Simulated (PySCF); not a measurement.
# What PBE and CCSD(T) cost for Si2H8O4

Si2H8O4 has 14 atoms, and is taken here as neutral and with spin multiplicity 1. A run at the CCSD(T)/def2-SVP level (132 basis functions) finished in 2.1 min in PySCF, on 2 threads of an AMD EPYC 7R43 (Zen 3). Every run below took under five minutes.

Neighbour distances: Si–O 1.62 to 1.87 Å, Si–H 1.49 to 1.71 Å, O–H 0.96 to 1.10 Å. The geometry comes from a search for a transition state. Single points, run with PySCF 2.14.0. Settings: density fitting. Hardware for each run: 2 threads of an AMD EPYC 7R43 (Zen 3).

| Method | Basis | Energy (hartree) | Correlation energy (hartree) | HOMO–LUMO gap (eV) | Dipole (D) | Wall time | Notes |
| --- | --- | --- | --- | --- | --- | --- | --- |
| PBE-D4 | def2-TZVPP (320 functions) | −884.38022 | – | 5.32 | 2.68 | 36 s |  |
| SVWN5 | def2-TZVPP (320 functions) | −880.51899 | – | 5.18 | 2.59 | 27 s |  |
| r²SCAN-D4 | def2-TZVPP (320 functions) | −884.80798 | – | 6.17 | 2.74 | 76 s |  |
| B3LYP-D4 | def2-TZVPP (320 functions) | −885.06481 | – | 6.91 | 2.71 | 31 s |  |
| PBE0-D4 | def2-TZVPP (320 functions) | −884.43815 | – | 7.40 | 2.70 | 29 s |  |
| ωB97M-V | def2-TZVPP (320 functions) | −884.86103 | – | 11.08 | 2.77 | 2.3 min |  |
| PBE-QIDH | def2-TZVPP (320 functions) | −884.22789 | – | – | – | 22 s | 14 frozen orbitals |
| MP2 | def2-TZVPP (320 functions) | −883.52098 | −1.24488 | – | – | 6.6 s | 14 frozen orbitals |
| CCSD(T) | def2-SVP (132 functions) | −882.70057 | −1.04272 | – | – | 2.1 min | 14 frozen orbitals |

At the same numerical settings on the same kind of machine, ωB97M-V/def2-TZVPP took about 3.9 times as long as PBE-D4/def2-TZVPP, PBE-QIDH/def2-TZVPP about 0.62 times and MP2/def2-TZVPP about 0.18 times. A ratio under one can come from fewer iterations or a quieter host. No ratio to PBE-D4/def2-TZVPP is drawn for CCSD(T)/def2-SVP, since the runs differ in settings.

The CCSD(T)/def2-SVP run was launched with `python input.py`.

Each time is the wall time of a single run on a shared host, where other jobs can slow it. The results hold for the settings shown, and need not be converged.
